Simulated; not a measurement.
# How long does PBE0 take for C8H20Cl2GeN2?

C8H20Cl2GeN2 has 33 atoms, and is taken here as neutral and with spin multiplicity 3, which need not be its ground state. A run at the PBE0-D4/def2-SVP level (308 basis functions) needed 48 s, on 4 threads of an Arm Neoverse V2. Every run below took under a minute.

Neighbour distances include: Ge–Cl 2.19 to 2.20 Å, Ge–N 1.82 to 1.84 Å, C–N 1.48 to 1.49 Å, C–C 1.54 Å. Single points, computed with an electronic-structure code. Settings: def2-SVP (308 functions); unrestricted; no search from other starts. Each run used 4 threads of an Arm Neoverse V2.
- PBE-D4 (started from an earlier run): 22 s; energy −3421.67243 hartree
- r²SCAN-D4 (started from an earlier run): 54 s; energy −3422.59347 hartree
- PBE0-D4: 48 s; energy −3421.85274 hartree

No ratio to PBE-D4 is drawn for r²SCAN-D4 or PBE0-D4, because of different settings or a start from an earlier run.

The PBE0-D4 run was launched with `dft run in.yaml --threads 4 --pin off --events-out ev --progress --plain --max-ram 6963MiB`.

Each time is the wall time of a single run on a shared host, where other jobs can slow it. The program was a development build of December 2026, and later builds may differ in speed. The results hold for the settings shown, and need not be converged.
